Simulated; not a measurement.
# The cost of calculations on BaHfS3

The system is a crystal of composition BaHfS3. A run at the HSE06 level (5 atoms, 4×4×4 k mesh) needed 2.7 min, on 4 threads of an Arm Neoverse V1. Every run below took under five minutes.

Cell: 5 atoms, space group Pm-3m, edges of 4.994 Å, angles of 90°, 24.91 Å³ per atom. Single points with forces and stress, computed with an electronic-structure code. Settings: a 4×4×4 k mesh; no spin polarisation.

| Method | Basis | Gap (eV) | Pressure (GPa) | Wall time | Hardware | Notes |
| --- | --- | --- | --- | --- | --- | --- |
| PBE | PAW, 420 eV | 0.70 | 0.9 | 5.8 s | 4 threads, Intel Xeon Platinum 8259CL (Cascade Lake) |  |
| r²SCAN | PAW, 500 eV | 1.01 | 0.1 | 19 s | 2 threads, Arm Neoverse V1 |  |
| HSE06 | PAW, 420 eV | 1.46 | −0.1 | 2.7 min | 4 threads, Arm Neoverse V1 | also bands on a path |
| PBE0 | PAW, 420 eV | 2.13 | −0.1 | 2.8 min | 4 threads, Arm Neoverse V1 | also bands on a path |

No ratio to PBE is drawn for r²SCAN, HSE06 or PBE0, since the runs differ in hardware and settings. From PBE to HSE06 the gap goes from 0.70 to 1.46 eV.

Starting cell: 5 atoms, space group Pm-3m, edges of 5.010, 5.011 and 5.011 Å, angles of 90°, 25.16 Å³ per atom. Relaxations of cell and atoms, run with an electronic-structure code. Further output: fields on a grid. Settings: a 6×6×6 k mesh; no spin polarisation. Hardware for each run: 4 threads of an Arm Neoverse V1.

| Method | Basis | Relaxed volume (Å³/atom) | Gap (eV) | Wall time |
| --- | --- | --- | --- | --- |
| PBEsol | PAW, 420 eV | 24.18 | 0.55 | 88 s |
| r²SCAN | PAW, 500 eV | 24.91 | 1.02 | 2.0 min |

No ratio is drawn from the two times, since the runs differ in settings.

The HSE06 run was launched with `dft run input.yaml --threads 4 --pin off --max-ram 5529MiB --backend cpu --events-out ev --progress --plain --runs-dir out`.

Times are wall-clock times, each measured once on a host shared with other jobs, which makes it rough. The times of the program are those of a development build of December 2026. Gaps are read on the k mesh, which can miss the band edges. The results hold for the settings shown, and need not be converged.
